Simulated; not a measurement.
# CH3AlGaO: results and run times by method

CH3AlGaO has 7 atoms, and is taken here with a charge of +1 and with spin multiplicity 1. A run at the r²SCAN-D4/def2-SVP level (93 basis functions) took 1.8 s, on 2 threads of an Intel Xeon Platinum 8259CL (Cascade Lake). Every run below took under ten seconds.

Neighbour distances include: Ga–O 2.10 Å, Al–O 1.73 Å, Al–C 1.93 Å, C–O 1.59 Å. Single points, computed with an electronic-structure code. Each one ran with 2 threads of an Intel Xeon Platinum 8259CL (Cascade Lake).
- r²SCAN-D4 (def2-SVP, 93 functions; no search from other starts): 1.8 s; energy −2281.66879 hartree, HOMO–LUMO gap 4.48 eV
- HF (STO-3G, 40 functions): 1.9 s; energy −2252.71070 hartree

No ratio is drawn from the two times, since the runs differ in settings.

The r²SCAN-D4/def2-SVP run was launched with `dft run input.yaml --threads 2 --pin off --max-ram 4350MiB --events-out events.jsonl --progress --plain --runs-dir runs`.

Each time is the wall time of a single run on a host shared with other jobs, which makes it rough. The program was a development build of December 2026, and later builds may differ in speed. Unless noted, its times include a search for a lower state from other starts. The results hold for the settings shown, and need not be converged.
